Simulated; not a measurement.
# What BLYP and CCSD(T) cost for C3H6AgNS

C3H6AgNS (SMILES CC#[N+][Ag-][S]C) has 12 atoms, and is taken here as neutral and with spin multiplicity 1. A run at the CCSD(T)/def2-TZVPP level (306 basis functions) finished in 12 s, on one NVIDIA H100 GPU and 2 threads of an AMD EPYC 7R13 (Zen 3). Every run below took under a minute.

Neighbour distances include: Ag–S 2.29 Å, Ag–N 2.10 Å, C–S 1.82 Å, C–N 1.15 Å. Single points, run with an electronic-structure code. Settings: core potential. Each one ran with one NVIDIA H100 GPU and 2 threads of an AMD EPYC 7R13 (Zen 3).

| Method | Basis | Energy (hartree) | Correlation energy (hartree) | HOMO–LUMO gap (eV) | Dipole (D) | Wall time | Notes |
| --- | --- | --- | --- | --- | --- | --- | --- |
| BLYP-D4 | def2-TZVPP (306 functions) | −717.89222 | – | 2.26 | – | 4.5 s |  |
| revPBE-D4 | def2-TZVPP (306 functions) | −717.93885 | – | 2.29 | – | 4.3 s |  |
| B97M-V | def2-TZVPP (306 functions) | −717.85646 | – | 2.75 | – | 4.1 s |  |
| r²SCAN-D4 | def2-TZVPP (306 functions) | −717.89616 | – | 2.64 | 10.30 | 4.6 s | also forces |
| HSE06-D4 | def2-TZVPP (306 functions) | −717.60514 | – | 3.43 | – | 4.4 s |  |
| PBE0-D4 | def2-TZVPP (306 functions) | −717.62373 | – | 4.20 | – | 4.7 s |  |
| ωB97X-V | def2-TZVPP (306 functions) | −717.82775 | – | 8.47 | – | 6.0 s |  |
| B2PLYP | def2-TZVPP (306 functions) | −717.61317 | – | – | – | 4.1 s | 9 frozen orbitals |
| MP2 | def2-QZVPP (566 functions) | −717.02574 | −1.70964 | – | – | 6.5 s | 9 frozen orbitals |
| RPA@PBE | def2-TZVPP (306 functions) | −717.54315 | −2.32965 | – | – | 6.0 s | 9 frozen orbitals |
| CCSD(T) | def2-TZVPP (306 functions) | −716.92297 | −1.62787 | – | – | 12 s | 9 frozen orbitals |

No ratio to BLYP-D4/def2-TZVPP is drawn for the higher levels, because of different settings or a GPU on a shared host. A busy host probably lengthened the run of BLYP-D4/def2-TZVPP.

The CCSD(T)/def2-TZVPP run was launched with `dft run in.yaml --threads 2 --pin off --events-out ev --progress --plain --max-ram 32768MiB --backend cuda --devices 0, --max-vram 18GiB`.

Times are wall-clock times, each measured once on a shared host, where other jobs can slow it. Other jobs may have used the GPU too. The program was a development build of December 2026, and later builds may differ in speed. Unless noted, its times include a search for a lower state from other starts. Results belong to these settings; their convergence is not shown here.
